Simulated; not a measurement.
The cost of calculations on ZrCl

ZrCl has 2 atoms, and is taken here as neutral and with spin multiplicity 8, which need not be its ground state. A run at the B2PLYP/def2-QZVPP level (151 basis functions) needed 10 s, on one NVIDIA H100 GPU and 2 threads of an AMD EPYC 7R13 (Zen 3). Every run below took under five minutes.

Neighbour distances: Zr–Cl 3.13 Å. Single points, run with an electronic-structure code. Settings: unrestricted; core potential.

Method    Basis                       Energy (hartree)  Correlation energy (hartree)  Wall time  Hardware                                            Notes
BLYP      def2-SVP (49 functions)     −506.48761        –                             17 s       1 thread, Intel Xeon 6975P-C (Granite Rapids)
PBE       def2-SVP (49 functions)     −506.35046        –                             10 s       1 thread, Intel Xeon 6975P-C (Granite Rapids)
r²SCAN    def2-SVP (49 functions)     −506.52276        –                             29 s       1 thread, Intel Xeon 6975P-C (Granite Rapids)
HF        def2-SVP (49 functions)     −505.42266        –                             4.2 s      1 thread, Intel Xeon 6975P-C (Granite Rapids)
B3LYP     def2-SVP (49 functions)     −506.54792        –                             12 s       1 thread, Intel Xeon 6975P-C (Granite Rapids)
PBE0      def2-SVP (49 functions)     −506.36577        –                             6.5 s      1 thread, Intel Xeon 6975P-C (Granite Rapids)
ωB97M-V   def2-SVP (49 functions)     −506.40407        –                             47 s       1 thread, Intel Xeon 6975P-C (Granite Rapids)
B2PLYP    def2-SVP (49 functions)     −506.20784        –                             14 s       1 thread, Intel Xeon 6975P-C (Granite Rapids)       9 frozen orbitals
B2PLYP    def2-QZVPP (151 functions)  −506.42901        –                             10 s       1 × NVIDIA H100 + 2 threads, AMD EPYC 7R13 (Zen 3)  9 frozen orbitals
MP2       def2-SVP (49 functions)     −505.54188        −0.11922                      6.5 s      1 thread, Intel Xeon 6975P-C (Granite Rapids)       9 frozen orbitals; also forces
RPA@PBE   def2-SVP (49 functions)     −505.68969        −0.29740                      12 s       1 thread, Intel Xeon 6975P-C (Granite Rapids)       9 frozen orbitals
BCCD      def2-SVP (49 functions)     −505.56947        −0.14681                      50 s       1 thread, Intel Xeon 6975P-C (Granite Rapids)       9 frozen orbitals
CCSD(T)   def2-SVP (49 functions)     −505.57245        −0.14979                      55 s       1 thread, Intel Xeon 6975P-C (Granite Rapids)       9 frozen orbitals
CCSDT(Q)  def2-SVP (49 functions)     −505.57422        −0.15154                      1.8 min    1 thread, Intel Xeon 6975P-C (Granite Rapids)       9 frozen orbitals

No ratio to PBE/def2-SVP is drawn for the higher levels, because of different hardware or settings or searches for a lower state. CCSDT(Q)/def2-SVP lies 1.77 millihartree below CCSD(T)/def2-SVP. The T1 diagnostic reaches 0.094, so coupled cluster is less dependable here than usual.

The B2PLYP/def2-QZVPP run was launched with:
    dft run in.yaml --threads 2 --pin off --events-out ev --progress --plain --max-ram 24576MiB --backend cuda --devices 0, --max-vram 18GiB

Each time is the wall time of a single run on a host shared with other jobs, which makes it rough. Other jobs may have used the GPU too. The times of the program are those of a development build of December 2026. Unless noted, its times include a search for a lower state from other starts. Results belong to these settings; their convergence is not shown here.
